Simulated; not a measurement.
# Timings for CH2F2N2: r²SCAN, MP2 and more

CH2F2N2 (SMILES N=NC(F)F) has 7 atoms, and is taken here as neutral and with spin multiplicity 1. A run at the MP2/def2-TZVPP level (183 basis functions) needed 12 s, on 1 thread of an AMD EPYC (Zen 3). Every run below took under a minute.

Neighbour distances include: C–F 1.34 to 1.35 Å, N–N 1.23 Å, C–N 1.46 Å, N–H 1.04 Å. Single points, computed with an electronic-structure code. Hardware for each run: 1 thread of an AMD EPYC (Zen 3).

| Method | Basis | Energy (hartree) | Correlation energy (hartree) | HOMO–LUMO gap (eV) | Dipole (D) | Wall time | Notes |
| --- | --- | --- | --- | --- | --- | --- | --- |
| PBE0 | def2-TZVPD (209 functions) | −348.22895 | – | 5.49 | 1.90 | 21 s | also forces |
| MP2 | def2-TZVPP (183 functions) | −347.94569 | −1.05150 | – | – | 12 s | 5 frozen orbitals |
| CCSD(T) | def2-SVP (80 functions) | −347.33379 | −0.86700 | – | – | 17 s | 5 frozen orbitals |

No ratio to PBE0/def2-TZVPD is drawn for MP2/def2-TZVPP or CCSD(T)/def2-SVP, since the runs differ in settings.

Another geometry was used too. Neighbour distances include: C–F 1.35 Å, N–N 1.24 Å, C–N 1.43 Å, N–H 1.03 Å. Single point, run with an electronic-structure code. Settings: def2-SVP (80 functions); no search from other starts. r²SCAN-D4 took 4.8 s on 1 thread of an AMD EPYC (Zen 3). Result: energy −347.99713 hartree.

The MP2/def2-TZVPP run was launched with `dft run input.yaml --threads 1 --pin off --max-ram 2610MiB --events-out events.jsonl --progress --plain --runs-dir runs`.

Each time is the wall time of a single run on a host shared with other jobs, which makes it rough. The program was a development build of December 2026, and later builds may differ in speed. Unless noted, its times include a search for a lower state from other starts. The results hold for the settings shown, and need not be converged.
